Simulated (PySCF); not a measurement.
# C4H11ClOSi2: results and run times by method

C4H11ClOSi2 (SMILES [SiH3]O[SiH](Cl)CC1CC1) has 19 atoms, and is taken here as neutral and with spin multiplicity 1. An NMR calculation at the PBE0/pcSseg-1 level (212 basis functions) finished in 32 s in PySCF, on 1 thread of an Intel Xeon 6975P-C (Granite Rapids). Every run below took under five minutes.

Neighbour distances include: Si–Cl 2.08 Å, Si–O 1.65 to 1.66 Å, Si–C 1.86 Å, C–C 1.50 to 1.51 Å. TDDFT calculation with polarisability, computed with PySCF 2.14.0 (with in-house routines). Settings: def2-SVPD (266 functions); density fitting; continuum solvent, acetonitrile. CAM-B3LYP (6 singlets) took 59 s on 1 thread of an Intel Xeon 6975P-C (Granite Rapids). Result: lowest singlet excitation 7.30 eV, HOMO–LUMO gap 9.94 eV.

The geometry is the same as above. NMR calculation, run with PySCF 2.14.0 (with in-house routines). Settings: pcSseg-1 (212 functions); density fitting; continuum solvent, water. PBE0 took 32 s on 1 thread of an Intel Xeon 6975P-C (Granite Rapids). Result: mean C shielding 174.1 ppm, mean H shielding 29.07 ppm, HOMO–LUMO gap 7.99 eV.

Each time is the wall time of a single run on a host shared with other jobs, which makes it rough. The results hold for the settings shown, and need not be converged.
